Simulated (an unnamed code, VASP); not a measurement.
# Al48O71: results and run times by method

The system is a supercell of composition Al48O71 with a charge of +1 per cell. A relaxation of the atoms at the HSE06 level (119 atoms, 1×1×1 shifted k mesh) took 51 s in the unnamed code, on one NVIDIA GB200 GPU and 8 threads of an Arm Neoverse V2.

Starting cell: 119 atoms, edges of 9.548, 9.548 and 13.014 Å, angles of 90°, 90° and 120°, 8.63 Å³ per atom. Relaxation of the atoms, run with the unnamed code. Further output: populations and analysis of states. Settings: plane waves to 420 eV with PAW; a 1×1×1 shifted k mesh; spin-polarised; symmetry off. HSE06 took 51 s on one NVIDIA GB200 GPU and 8 threads of an Arm Neoverse V2. Result: gap 2.60 eV, net moment 1.00 μB.

The cell is the same as at the start above. Single point with forces, stress and populations, computed with VASP 6.6.1. Settings: plane waves to 520 eV with PAW (Al, O); a 1×1×1 shifted k mesh; spin-polarised; symmetry off; PBEsol. Result: largest force 0.023 eV/Å, net moment 1.00 μB.

The HSE06 run was launched with `dft run in.yaml --threads 8 --pin off --max-ram 118750MiB --runs-dir r --events-out ev --progress --plain --backend cuda --devices 0, --max-vram 170GiB`.

Each time is the wall time of a single run on a shared host, where other jobs can slow it. Other jobs may have used the GPU too. The unnamed code was a development build of December 2026, and later builds may differ in speed. With spin, its times can include a search for a lower state. Gaps lie between the cell's highest filled and lowest empty level on the k mesh. The 1×1×1 mesh is coarse, and a denser one would cost more. Results belong to these settings; their convergence is not shown here.
